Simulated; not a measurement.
# Timings for C6H10B2: r²SCAN, CCSD(T) and more

C6H10B2 (SMILES CCB1C=CBC=C1) has 18 atoms, and is taken here as neutral and with spin multiplicity 1. A run at the CCSD(T)/def2-SVP level (162 basis functions) took 52 s, on 4 threads of an Arm Neoverse V2.

Neighbour distances: C–C 1.35 to 1.54 Å, B–C 1.57 Å, C–H 1.10 Å, B–H 1.21 Å. Single points, computed with an electronic-structure code. Each run used 4 threads of an Arm Neoverse V2.

| Method | Basis | Energy (hartree) | Correlation energy (hartree) | Wall time | Notes |
| --- | --- | --- | --- | --- | --- |
| MP2 | def2-TZVPP (388 functions) | −283.63437 | −1.15876 | 13 s | 8 frozen orbitals |
| CCSD(T) | def2-SVP (162 functions) | −283.24704 | −1.07497 | 52 s | 8 frozen orbitals |

No ratio is drawn from the two times, since the runs differ in settings.

Another geometry was used too. Neighbour distances: C–C 1.35 to 1.54 Å, B–C 1.55 to 1.59 Å, C–H 1.09 Å, B–H 1.17 Å. Single point, computed with an electronic-structure code. Settings: def2-SVP (162 functions); no search from other starts. r²SCAN-D4 took 2.5 s on 4 threads of an Arm Neoverse V2. Result: energy −283.92623 hartree.

The CCSD(T)/def2-SVP run was launched with `dft run input.yaml --threads 4 --pin off --max-ram 7830MiB --events-out events.jsonl --progress --plain --runs-dir runs`.

Times are wall-clock times, each measured once on a shared host, where other jobs can slow it. The program was a development build of December 2026, and later builds may differ in speed. Unless noted, its times include a search for a lower state from other starts. The results hold for the settings shown, and need not be converged.
